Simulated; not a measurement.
# How long does r²SCAN take for C4H8N2Si?

C4H8N2Si (SMILES Cc1cn[nH]c1[SiH3]) has 15 atoms, and is taken here as neutral and with spin multiplicity 1. A run at the r²SCAN-D4/def2-SVP level (142 basis functions) took 1.7 s, on 2 threads of an Intel Xeon 6975P-C (Granite Rapids).

Neighbour distances include: Si–C 1.87 Å, N–N 1.32 Å, C–N 1.32 to 1.36 Å, C–C 1.39 to 1.49 Å. Single points, run with an electronic-structure code. Hardware for each run: 2 threads of an Intel Xeon 6975P-C (Granite Rapids).

| Method | Basis | Energy (hartree) | HOMO–LUMO gap (eV) | Wall time | Notes |
| --- | --- | --- | --- | --- | --- |
| r²SCAN-D4 | def2-SVP (142 functions) | −555.75081 | 5.28 | 1.7 s | no search from other starts |
| HF | STO-3G (47 functions) | −547.34513 | – | 0.22 s |  |

No cost ratio is given, since the runs differ in settings.

The r²SCAN-D4/def2-SVP run was launched with `dft run input.yaml --threads 2 --pin off --max-ram 5220MiB --events-out events.jsonl --progress --plain --runs-dir runs`.

Times are wall-clock times, each measured once on a shared host, where other jobs can slow it. The times of the program are those of a development build of December 2026. Unless noted, its times include a search for a lower state from other starts. Results belong to these settings; their convergence is not shown here.
